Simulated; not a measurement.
# How long does CCSD(T) take for C5H5BN2?

C5H5BN2 (SMILES Bn1nccc1C#C) has 13 atoms, and is taken here as neutral and with spin multiplicity 1. A run at the CCSD(T)/def2-SVP level (137 basis functions) took 74 s, on 2 threads of an Intel Xeon at 2.5 GHz (Skylake/Cascade Lake). Every run below took under five minutes.

Neighbour distances include: N–N 1.37 Å, C–N 1.31 to 1.40 Å, C–C 1.21 to 1.43 Å, B–N 1.43 Å. Single points, run with an electronic-structure code. Hardware for each run: 2 threads of an Intel Xeon at 2.5 GHz (Skylake/Cascade Lake).

| Method | Basis | Energy (hartree) | Correlation energy (hartree) | Wall time | Notes |
| --- | --- | --- | --- | --- | --- |
| MP2 | def2-TZVPP (318 functions) | −327.14199 | −1.26812 | 41 s | 8 frozen orbitals |
| CCSD(T) | def2-SVP (137 functions) | −326.64052 | −1.13104 | 74 s | 8 frozen orbitals |

No cost ratio is given, since the runs differ in settings.

Another geometry was used too. Neighbour distances include: N–N 1.35 Å, C–N 1.30 to 1.39 Å, C–C 1.20 to 1.41 Å, B–N 1.41 Å. Single point, computed with an electronic-structure code. Settings: def2-SVP (137 functions); no search from other starts. r²SCAN-D4 took 8.7 s on 2 threads of an Intel Xeon at 2.5 GHz (Skylake/Cascade Lake). Result: energy −327.37889 hartree, HOMO–LUMO gap 3.72 eV.

The CCSD(T)/def2-SVP run was launched with `dft run input.yaml --threads 2 --pin off --max-ram 5220MiB --events-out events.jsonl --progress --plain --runs-dir runs`.

Times are wall-clock times, each measured once on a host shared with other jobs, which makes it rough. The times of the program are those of a development build of December 2026. Unless noted, its times include a search for a lower state from other starts. Results belong to these settings; their convergence is not shown here.
